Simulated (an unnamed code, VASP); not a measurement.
# How long does HSE06 take for Ca12S12?

The system is a slab of composition Ca12S12. A run at the HSE06 level (24 atoms, 4×3×1 k mesh) needed 15 s in the unnamed code, on one NVIDIA GB200 GPU and 8 threads of an Arm Neoverse V2.

Cell: 24 atoms, edges of 3.983, 5.633 and 34.908 Å, angles of 90°. Single point with forces, populations and analysis of states, computed with the unnamed code. Settings: plane waves to 420 eV with PAW; a 4×3×1 k mesh; no spin polarisation. HSE06 took 15 s on one NVIDIA GB200 GPU and 8 threads of an Arm Neoverse V2. Result: gap 2.93 eV, largest force 0.163 eV/Å.

The cell is the same as above. Single point with forces and stress, run with VASP 6.6.1. Settings: plane waves to 400 eV with PAW (Ca_sv, S); a 6×4×1 k mesh; no spin polarisation; PBEsol. Result: gap 1.80 eV, largest force 0.025 eV/Å.

The HSE06 run was launched with `dft run in.yaml --threads 8 --pin off --max-ram 118750MiB --runs-dir r --events-out ev --progress --plain --backend cuda --devices 0, --max-vram 170GiB`.

Each time is the wall time of a single run on a host shared with other jobs, which makes it rough. Other jobs may have used the GPU too. The unnamed code was a development build of December 2026, and later builds may differ in speed. Gaps lie between the cell's highest filled and lowest empty level on the k mesh. Results belong to these settings; their convergence is not shown here.
